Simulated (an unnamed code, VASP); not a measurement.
# How long does r²SCAN take for NbRu3?

The system is a crystal of composition NbRu3. A run at the r²SCAN level (4 atoms, 11×11×3 k mesh) took 9.2 s in the unnamed code, on 2 threads of an Arm Neoverse V1.

Cell: 4 atoms, space group P-6m2, edges of 2.775, 2.775 and 9.013 Å, angles of 90°, 90° and 120°, 15.03 Å³ per atom. Single points with forces and stress, run with the unnamed code. Settings: no spin polarisation.

| Method | Basis | k mesh | Gap (eV) | Pressure (GPa) | Largest force (eV/Å) | Wall time | Hardware | Notes |
| --- | --- | --- | --- | --- | --- | --- | --- | --- |
| LDA | all-electron LAPW | 11×11×3 | none | −17.3 | 0.348 | 41 s | 2 threads, Arm Neoverse V1 |  |
| PBEsol | all-electron LAPW | 11×11×3 | none | −12.3 | 0.281 | 51 s | 2 threads, Arm Neoverse V1 |  |
| r²SCAN | PAW, 500 eV | 11×11×3 | none | −8.2 | 0.304 | 9.2 s | 2 threads, Arm Neoverse V1 |  |
| HF | PAW, 420 eV | 6×6×2 | none | 3.4 | 0.559 | 6.2 min | 2 threads, Intel Xeon Platinum 8259CL (Cascade Lake) | also Bader charges and populations |

No ratio to LDA is drawn for r²SCAN, since the runs differ in settings.

The starting cell is the same as above. Relaxation of cell and atoms, run with VASP 6.6.1. Settings: plane waves to 550 eV with PAW (Nb_sv, Ru_pv); an 8×8×3 k mesh; no spin polarisation. r²SCAN result: relaxed volume 14.61 Å³/atom, no gap.

The r²SCAN (unnamed code) run was launched with `dft run input.yaml --threads 2 --pin off --max-ram 5632MiB --backend cpu --events-out ev --progress --plain --runs-dir out`.

Each time is the wall time of a single run on a host shared with other jobs, which makes it rough. The times of the unnamed code are those of a development build of December 2026. The results hold for the settings shown, and need not be converged.
